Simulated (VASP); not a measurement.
# What PBE and PBE0 cost for UNI

The system is a crystal of composition UNI. A run at the PBE0 level (6 atoms, 4×4×2 k mesh) needed 76 min in VASP, with 4 MPI ranks on an Intel Xeon Platinum 8488C (Sapphire Rapids).

Cell: 6 atoms, space group P4/nmm, edges of 4.033, 4.033 and 9.009 Å, angles of 90°, 24.43 Å³ per atom. Single points with forces, stress and populations, run with VASP 6.6.1. Settings: spin-polarised.

| Method | Basis | k mesh | Gap (eV) | Pressure (GPa) | Largest force (eV/Å) | Net moment (μB) | Wall time | Hardware | Notes |
| --- | --- | --- | --- | --- | --- | --- | --- | --- | --- |
| PBE+U | PAW (I, N, U), 600 eV | 6×6×4 | none | 1.0 | 0.323 | 4.00 | 7.4 min | 1 MPI rank, Intel Xeon Platinum 8559C (Emerald Rapids) | U = 4 eV on U |
| PBE0 | PAW (I, N, U), 640 eV | 4×4×2 | 1.96 | −2.3 | 0.303 | 4.00 | 76 min | 4 MPI ranks, Intel Xeon Platinum 8488C (Sapphire Rapids) | also fields on a grid |

No ratio is drawn from the two times, since the runs differ in hardware and settings. The time of PBE0 includes a first step with PBE, which took 65 s.

Each step of the PBE0 run was launched with `mpirun -np 4 vasp_std > vasp.out`.

Each time is the wall time of a single run on a shared host, where other jobs can slow it. Gaps are read on the k mesh, which can miss the band edges. Some runs may not have reached the lowest state. The results hold for the settings shown, and need not be converged.
